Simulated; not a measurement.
What r²SCAN and CCSD(T) cost for C5H5BBrN

C5H5BBrN (SMILES Bc1cccc(Br)n1) has 13 atoms, and is taken here as neutral and with spin multiplicity 1. A run at the CCSD(T)/def2-SVP level (155 basis functions) needed 2.4 min, on 2 threads of an Intel Xeon at 2.5 GHz (Skylake/Cascade Lake).

Neighbour distances include: C–Br 1.92 Å, C–N 1.31 to 1.37 Å, C–C 1.40 to 1.42 Å, B–C 1.56 Å. Single points, run with an electronic-structure code. Each one ran with 2 threads of an Intel Xeon at 2.5 GHz (Skylake/Cascade Lake).

Method   Basis                       Energy (hartree)  Correlation energy (hartree)  Wall time  Notes
MP2      def2-TZVPP (335 functions)  −2845.21812       −1.35002                      51 s       16 frozen orbitals
CCSD(T)  def2-SVP (155 functions)    −2844.45415       −1.20058                      2.4 min    16 frozen orbitals

No ratio is drawn from the two times, since the runs differ in settings.

Another geometry was used too. Neighbour distances include: C–Br 1.91 Å, C–N 1.30 to 1.34 Å, C–C 1.38 to 1.40 Å, B–C 1.56 Å. Single point, computed with an electronic-structure code. Settings: def2-SVP (155 functions); no search from other starts. r²SCAN-D4 took 6.9 s on 2 threads of an Intel Xeon at 2.5 GHz (Skylake/Cascade Lake). Result: energy −2846.58722 hartree, HOMO–LUMO gap 3.19 eV.

The CCSD(T)/def2-SVP run was launched with:
    dft run input.yaml --threads 2 --pin off --max-ram 5220MiB --events-out events.jsonl --progress --plain --runs-dir runs

Each time is the wall time of a single run on a host shared with other jobs, which makes it rough. The times of the program are those of a development build of December 2026. Unless noted, its times include a search for a lower state from other starts. Results belong to these settings; their convergence is not shown here.
